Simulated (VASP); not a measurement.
# The cost of calculations on DyO

The system is a crystal of composition DyO. A run at the r²SCAN+U level (2 atoms, 7×7×7 k mesh) finished in 71 s in VASP, with 1 MPI rank on an AMD EPYC 9R45 (Zen 5).

Cell: 2 atoms, space group Fm-3m, edges of 3.291 Å, angles of 60°, 12.61 Å³ per atom. Single points, run with VASP 6.6.1. Settings: a 7×7×7 k mesh.

| Method | Basis | Gap (eV) | Pressure (GPa) | Net moment (μB) | Wall time | Hardware | Notes |
| --- | --- | --- | --- | --- | --- | --- | --- |
| PBE+U | PAW (Dy, O), 600 eV | none | 27.1 | 4.42 | 81 s | 1 MPI rank, Intel Xeon Platinum 8375C (Ice Lake) | U = 4 eV on Dy; spin-polarised; also populations |
| PBEsol | PAW (Dy, O), 520 eV | none | 14.8 | 4.42 | 87 s | 1 MPI rank, Intel Xeon Platinum 8259CL (Cascade Lake) | spin-polarised; also populations |
| r²SCAN+U | PAW (Dy, O), 520 eV | none | 19.5 | – | 71 s | 1 MPI rank, AMD EPYC 9R45 (Zen 5) | U = 5 eV on Dy; no spin polarisation |

No ratio to PBE+U is drawn for r²SCAN+U, since the runs differ in hardware and settings.

The r²SCAN+U run was launched with `mpirun -np 1 vasp_std > vasp.out`.

Each time is the wall time of a single run on a host shared with other jobs, which makes it rough. Some runs may not have reached the lowest state. Results belong to these settings; their convergence is not shown here.
